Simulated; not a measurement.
# Timings for AlBr3: r²SCAN and PBE0

AlBr3 (SMILES [Br][Al]([Br])[Br]) has 4 atoms, and is taken here as neutral and with spin multiplicity 3, which need not be its ground state. A run at the PBE0/def2-TZVPD level (214 basis functions) took 74 s, on 2 threads of an AMD EPYC 9B45 (Zen 5). Every run below took under five minutes.

Neighbour distances: Al–Br 2.23 Å. Single point, computed with an electronic-structure code. Settings: def2-TZVPD (214 functions); unrestricted. PBE0 took 74 s on 2 threads of an AMD EPYC 9B45 (Zen 5). Result: energy −7963.91016 hartree.

Another geometry was used too. Neighbour distances: Al–Br 2.25 Å. Single point, computed with an electronic-structure code. Settings: def2-SVP (114 functions); unrestricted; no search from other starts. r²SCAN-D4 took 1.9 s on 2 threads of an AMD EPYC 9B45 (Zen 5). Result: energy −7963.85436 hartree.

The PBE0/def2-TZVPD run was launched with `dft run input.yaml --threads 2 --pin off --max-ram 5220MiB --events-out events.jsonl --progress --plain --runs-dir runs`.

Times are wall-clock times, each measured once on a shared host, where other jobs can slow it. The times of the program are those of a development build of December 2026. Unless noted, its times include a search for a lower state from other starts. The results hold for the settings shown, and need not be converged.
